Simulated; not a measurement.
# The cost of calculations on AlSiH2O

AlSiH2O (SMILES [AlH2][O+]=[Si]) has 5 atoms, and is taken here with a charge of +1 and with spin multiplicity 1. A run at the CCSD(T)/def2-TZVPP level (143 basis functions) finished in 5.1 s, on 2 threads of an Intel Xeon 6975P-C (Granite Rapids). Every run below took under ten seconds.

Neighbour distances: Si–O 1.55 Å, Al–O 1.81 Å, Al–H 1.56 Å. Single points, computed with an electronic-structure code. Each run used 2 threads of an Intel Xeon 6975P-C (Granite Rapids).

| Method | Basis | Energy (hartree) | Correlation energy (hartree) | HOMO–LUMO gap (eV) | Wall time | Notes |
| --- | --- | --- | --- | --- | --- | --- |
| PBE0 | def2-TZVPD (144 functions) | −607.85696 | – | 5.26 | 1.8 s | also forces |
| CCSD(T) | def2-TZVPP (143 functions) | −607.17534 | −0.42115 | – | 5.1 s | 11 frozen orbitals |

No cost ratio is given, since the runs differ in settings.

Another geometry was used too. Neighbour distances: Si–O 1.54 Å, Al–O 1.78 Å, Al–H 1.52 Å. Single point, run with an electronic-structure code. Settings: def2-SVP (60 functions); no search from other starts. r²SCAN-D4 took 0.56 s on 2 threads of an Intel Xeon 6975P-C (Granite Rapids). Result: energy −607.79771 hartree, HOMO–LUMO gap 3.43 eV.

The CCSD(T)/def2-TZVPP run was launched with `dft run input.yaml --threads 2 --pin off --max-ram 4350MiB --events-out events.jsonl --progress --plain --runs-dir runs`.

Times are wall-clock times, each measured once on a shared host, where other jobs can slow it. The program was a development build of December 2026, and later builds may differ in speed. Unless noted, its times include a search for a lower state from other starts. The results hold for the settings shown, and need not be converged.
